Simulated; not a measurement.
# Sn15S17: results and run times by method

The system is a supercell of composition Sn15S17. A run at the HSE06 level (32 atoms, 1×1×1 shifted k mesh) finished in 78 s, on 8 threads of an Arm Neoverse V1, building on an earlier run.

Cell: 32 atoms, edges of 11.457, 8.049 and 8.905 Å, angles of 90°, 25.66 Å³ per atom. Single points with forces, run with an electronic-structure code. Settings: a 1×1×1 shifted k mesh; no spin polarisation. Hardware for each run: 8 threads of an Arm Neoverse V1.
- PBE (plane waves to 550 eV with PAW (an earlier set)): 7.9 s; gap 1.32 eV, largest force 0.036 eV/Å
- r²SCAN (plane waves to 500 eV with PAW (an earlier set)): 10 s; gap 1.54 eV, largest force 0.280 eV/Å
- HSE06 (plane waves to 420 eV with PAW (an earlier set); started from an earlier run; also populations and analysis of states): 78 s; largest force 0.345 eV/Å

No ratio to PBE is drawn for r²SCAN or HSE06, since the runs differ in settings. At one k point in this cell, the results of HSE06 may be off.

The HSE06 run was launched with `dft run input.yaml --threads 8 --pin off --max-ram 18841MiB --backend cpu --events-out ev --progress --plain --runs-dir out`.

Times are wall-clock times, each measured once on a host shared with other jobs, which makes it rough. The times of the program are those of a development build of December 2026. Gaps lie between the cell's highest filled and lowest empty level on the k mesh. The 1×1×1 mesh is coarse, and a denser one would cost more. Results belong to these settings; their convergence is not shown here.
